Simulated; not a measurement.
# GaSi30: results and run times by method

The system is a supercell of composition GaSi30. A run at the HSE06 level (31 atoms, 1×1×1 shifted k mesh) finished in 50 s, on one NVIDIA H100 GPU and 2 threads of an AMD EPYC 7R13 (Zen 3), building on an earlier run. Every run below took under a minute.

Cell: 31 atoms, edges of 9.474 Å, angles of 109.5°, 21.12 Å³ per atom. Single points with forces, computed with an electronic-structure code. Settings: a 1×1×1 shifted k mesh; spin-polarised; total moment held. Hardware for each run: one NVIDIA H100 GPU and 2 threads of an AMD EPYC 7R13 (Zen 3).
- PBE (plane waves to 550 eV with PAW (an earlier set)): 6.7 s; gap 0.12 eV, largest force 0.012 eV/Å, net moment 1.00 μB
- r²SCAN (plane waves to 500 eV with PAW (an earlier set)): 8.4 s; gap 0.29 eV, largest force 0.183 eV/Å, net moment 1.00 μB
- HSE06 (plane waves to 420 eV with PAW (an earlier set); started from an earlier run; also populations, field gradients and analysis of states): 50 s; largest force 0.134 eV/Å

No ratio to PBE is drawn for r²SCAN or HSE06, since the runs differ in settings. At one k point in this cell, the results of HSE06 may be off.

Each time is the wall time of a single run on a shared host, where other jobs can slow it. Other jobs may have used the GPU too. The program was a development build of December 2026, and later builds may differ in speed. With spin, its times can include a search for a lower state. Gaps lie between the cell's highest filled and lowest empty level on the k mesh. The 1×1×1 mesh is coarse, and a denser one would cost more. The results hold for the settings shown, and need not be converged.
